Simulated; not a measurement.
# The cost of calculations on CH5Al2Cl

CH5Al2Cl has 9 atoms, and is taken here as neutral and with spin multiplicity 1. A run at the r²SCAN-D4/def2-SVP level (93 basis functions) took 1.5 s, on 1 thread of an Intel Xeon 6975P-C (Granite Rapids).

Neighbour distances include: Al–Cl 2.02 Å, Al–Al 2.67 Å, Al–C 1.99 to 2.00 Å, Al–H 1.55 to 1.60 Å. Single points, computed with an electronic-structure code. Each run used 1 thread of an Intel Xeon 6975P-C (Granite Rapids).
- r²SCAN-D4 (def2-SVP, 93 functions; no search from other starts): 1.5 s; energy −985.78043 hartree, HOMO–LUMO gap 4.43 eV
- HF (STO-3G, 37 functions): 0.16 s; energy −972.98560 hartree

No cost ratio is given, since the runs differ in settings.

The r²SCAN-D4/def2-SVP run was launched with `dft run input.yaml --threads 1 --pin off --max-ram 2610MiB --events-out events.jsonl --progress --plain --runs-dir runs`.

Times are wall-clock times, each measured once on a shared host, where other jobs can slow it. The times of the program are those of a development build of December 2026. Unless noted, its times include a search for a lower state from other starts. The results hold for the settings shown, and need not be converged.
